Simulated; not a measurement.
# What PBE and RPA@PBE cost for Sr5S5

Sr5S5 has 10 atoms, and is taken here as neutral and with spin multiplicity 1. A run at the RPA@PBE/def2-SVP level (205 basis functions) needed 19 s, on 2 threads of an AMD EPYC 7R13 (Zen 3), building on an earlier run. Every run below took under a minute.

Neighbour distances: Sr–Sr 3.77 to 3.93 Å, Sr–S 2.73 to 3.62 Å. Single points, computed with an electronic-structure code. Settings: no search from other starts; core potential.

| Method | Basis | Energy (hartree) | Correlation energy (hartree) | HOMO–LUMO gap (eV) | Dipole (D) | Wall time | Hardware | Notes |
| --- | --- | --- | --- | --- | --- | --- | --- | --- |
| PBE-D4 | def2-SVP (205 functions) | −2143.73462 | – | 2.46 | – | 9.0 s | 2 threads, AMD EPYC 7R13 (Zen 3) | started from an earlier run |
| r²SCAN-D4 | def2-TZVP (350 functions) | −2145.23891 | – | 2.98 | – | 3.1 s | 1 × NVIDIA H100 + 2 threads, AMD EPYC 7R13 (Zen 3) | started from an earlier run |
| HSE06-D3(BJ)-ATM | def2-SVP (205 functions) | −2143.84445 | – | – | 12.48 | 13 s | 2 threads, AMD EPYC 7R13 (Zen 3) | also forces |
| PBE0-D4 | def2-SVP (205 functions) | −2143.87713 | – | 3.90 | – | 15 s | 2 threads, AMD EPYC 7R13 (Zen 3) | started from an earlier run |
| MP2 | def2-SVP (205 functions) | −2140.56253 | −1.07813 | – | – | 10 s | 2 threads, AMD EPYC 7R13 (Zen 3) | 25 frozen orbitals; started from an earlier run |
| RPA@PBE | def2-SVP (205 functions) | −2141.11388 | −1.72415 | – | – | 19 s | 2 threads, AMD EPYC 7R13 (Zen 3) | 25 frozen orbitals; started from an earlier run |

No ratio to PBE-D4/def2-SVP is drawn for the higher levels, because of different hardware or settings or a start from an earlier run.

The RPA@PBE/def2-SVP run was launched with `dft run in.yaml --threads 2 --pin off --events-out ev --progress --plain --max-ram 20480MiB --backend cpu`.

Times are wall-clock times, each measured once on a shared host, where other jobs can slow it. Other jobs may have used the GPU too. The program was a development build of December 2026, and later builds may differ in speed. Results belong to these settings; their convergence is not shown here.
